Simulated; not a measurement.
# How long does r²SCAN take for TiH2?

The system is a crystal of composition TiH2. A run at the r²SCAN level (6 atoms, 12×12×8 k mesh) needed 69 s, on 1 thread of an Arm Neoverse V2. Every run below took under five minutes.

Cell: 6 atoms, space group P4/nmm, edges of 2.922, 2.922 and 4.866 Å, angles of 90°, 6.92 Å³ per atom. Single points with forces, stress, bands on a path, DOS, Bader charges, populations and fields on a grid, run with an electronic-structure code. Settings: a 12×12×8 k mesh; no spin polarisation. Each one ran with 1 thread of an Arm Neoverse V2.

| Method | Basis | Gap (eV) | Pressure (GPa) | Largest force (eV/Å) | Wall time |
| --- | --- | --- | --- | --- | --- |
| LDA | PAW, 420 eV | none | −8.5 | 0.055 | 46 s |
| PBE | PAW, 420 eV | none | 0.0 | 0.007 | 45 s |
| r²SCAN | PAW, 500 eV | none | −1.8 | 0.055 | 69 s |

No ratio to PBE is drawn for r²SCAN, since the runs differ in settings.

The r²SCAN run was launched with `dft run input.yaml --threads 1 --pin off --max-ram 2560MiB --backend cpu --events-out ev --progress --plain --runs-dir out`.

Times are wall-clock times, each measured once on a shared host, where other jobs can slow it. The program was a development build of December 2026, and later builds may differ in speed. The results hold for the settings shown, and need not be converged.
